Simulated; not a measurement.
# Mg2Br2: results and run times by method

Mg2Br2 has 4 atoms, and is taken here with a charge of +1 and with spin multiplicity 4, which need not be its ground state. A run at the CAM-B3LYP-D3(BJ)-ATM/def2-TZVPP level (160 basis functions) finished in 12 s, on 4 threads of an Intel Xeon 6975P-C (Granite Rapids). Every run below took under a minute.

Neighbour distances at the start: Mg–Br 2.54 Å, Mg–Mg 3.43 Å. Geometry optimisation, computed with an electronic-structure code. Settings: def2-SVP (100 functions); unrestricted; no search from other starts. r²SCAN-D4 took 39 s on 4 threads of an Intel Xeon 6975P-C (Granite Rapids). Result: energy −5547.44070 hartree.

The geometry is the same as at the start above. Single point with forces, run with an electronic-structure code. Settings: def2-TZVPP (160 functions); unrestricted; no search from other starts. CAM-B3LYP-D3(BJ)-ATM took 12 s on 4 threads of an Intel Xeon 6975P-C (Granite Rapids). Result: energy −5548.46484 hartree.

The CAM-B3LYP-D3(BJ)-ATM/def2-TZVPP run was launched with `dft run in.yaml --threads 4 --pin off --events-out ev --progress --plain --max-ram 3916MiB`.

Each time is the wall time of a single run on a host shared with other jobs, which makes it rough. The times of the program are those of a development build of December 2026. Results belong to these settings; their convergence is not shown here.
